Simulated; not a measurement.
# CH8B2Sn at 2 levels of theory: results, times and hardware

CH8B2Sn (SMILES B[B](C)[SnH3]) has 12 atoms, and is taken here as neutral and with spin multiplicity 1. A run at the r²SCAN-D4/def2-SVP level (108 basis functions) took 2.1 s, on 2 threads of an Arm Neoverse V1. Every run below took under ten seconds.

Neighbour distances include: B–Sn 2.23 Å, B–C 1.57 Å, B–B 1.60 Å, Sn–H 1.67 to 1.68 Å. Single points, computed with an electronic-structure code. Each run used 2 threads of an Arm Neoverse V1.

| Method | Basis | Energy (hartree) | Wall time | Notes |
| --- | --- | --- | --- | --- |
| r²SCAN-D4 | def2-SVP (108 functions) | −306.77591 | 2.1 s | no search from other starts; core potential |
| HF | STO-3G (50 functions) | −6054.07905 | 0.44 s |  |

No ratio is drawn from the two times, since the runs differ in settings.

The r²SCAN-D4/def2-SVP run was launched with `dft run input.yaml --threads 2 --pin off --max-ram 4350MiB --events-out events.jsonl --progress --plain --runs-dir runs`.

Times are wall-clock times, each measured once on a shared host, where other jobs can slow it. The program was a development build of December 2026, and later builds may differ in speed. Unless noted, its times include a search for a lower state from other starts. Results belong to these settings; their convergence is not shown here.
